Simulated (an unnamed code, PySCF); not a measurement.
What LDA and CCSD(T) cost for C4H7NO

C4H7NO (SMILES CC(=N)C(C)=O) has 13 atoms, and is taken here as neutral and with spin multiplicity 1. A run at the CCSD(T)/def2-TZVPP level (284 basis functions) took 6.2 min in the unnamed code, on 4 threads of an Arm Neoverse V1. Every run below took under ten minutes.

Neighbour distances include: C–O 1.21 Å, C–N 1.27 Å, C–C 1.49 to 1.52 Å, N–H 1.02 Å. Single points, computed with the unnamed code. Hardware for each run: 4 threads of an Arm Neoverse V1.

Method        Basis                       Energy (hartree)  Correlation energy (hartree)  HOMO–LUMO gap (eV)  Dipole (D)  Wall time  Notes
LDA           def2-TZVPP (284 functions)  −284.27250        –                             2.69                –           1.6 s
BLYP-D4       def2-TZVPP (284 functions)  −286.63656        –                             2.85                –           2.6 s
B97M-V        def2-TZVPP (284 functions)  −286.69042        –                             3.56                –           11 s
r²SCAN-D4     def2-TZVPP (284 functions)  −286.55473        –                             3.24                1.90        6.0 s      also forces
CAM-B3LYP-D4  def2-TZVPP (284 functions)  −286.58617        –                             8.10                –           3.9 s
HSE06-D4      def2-TZVPP (284 functions)  −286.37096        –                             4.64                –           3.8 s
PBE0-D4       def2-TZVPP (284 functions)  −286.38695        –                             5.43                –           3.5 s
B2PLYP        def2-TZVPP (284 functions)  −286.48140        –                             –                   –           7.0 s      6 frozen orbitals
MP2           def2-QZVPP (552 functions)  −286.13851        −1.16287                      –                   –           48 s       6 frozen orbitals
RPA@PBE       def2-TZVPP (284 functions)  −286.64281        −1.74392                      –                   –           7.5 s      6 frozen orbitals
CCSD(T)       def2-TZVPP (284 functions)  −286.13683        −1.17409                      –                   –           6.2 min    6 frozen orbitals

On like hardware and at like settings, B2PLYP/def2-TZVPP took about 4.2 times as long as LDA/def2-TZVPP, RPA@PBE/def2-TZVPP about 4.6 times and CCSD(T)/def2-TZVPP about 220 times. No ratio to LDA/def2-TZVPP is drawn for r²SCAN-D4/def2-TZVPP or MP2/def2-QZVPP, since the runs differ in settings.

Another geometry was used too. Neighbour distances include: C–O 1.21 Å, C–N 1.26 Å, C–C 1.49 to 1.52 Å, N–H 1.02 Å. NMR calculations with field gradients, computed with PySCF 2.14.0 (with in-house routines). Settings: pcSseg-1 (137 functions); density fitting. Hardware for each run: 1 thread of an Intel Xeon Platinum 8488C (Sapphire Rapids).

Method  Mean C shielding (ppm)  Mean H shielding (ppm)  HOMO–LUMO gap (eV)  Notes
B97-D   79.9                    28.05                   2.98                also a triplet excitation
PBE0    81.8                    27.88                   5.48                also fields on a grid

Times are wall-clock times, each measured once on a shared host, where other jobs can slow it. The unnamed code was a development build of December 2026, and later builds may differ in speed. Unless noted, its times include a search for a lower state from other starts. The results hold for the settings shown, and need not be converged.
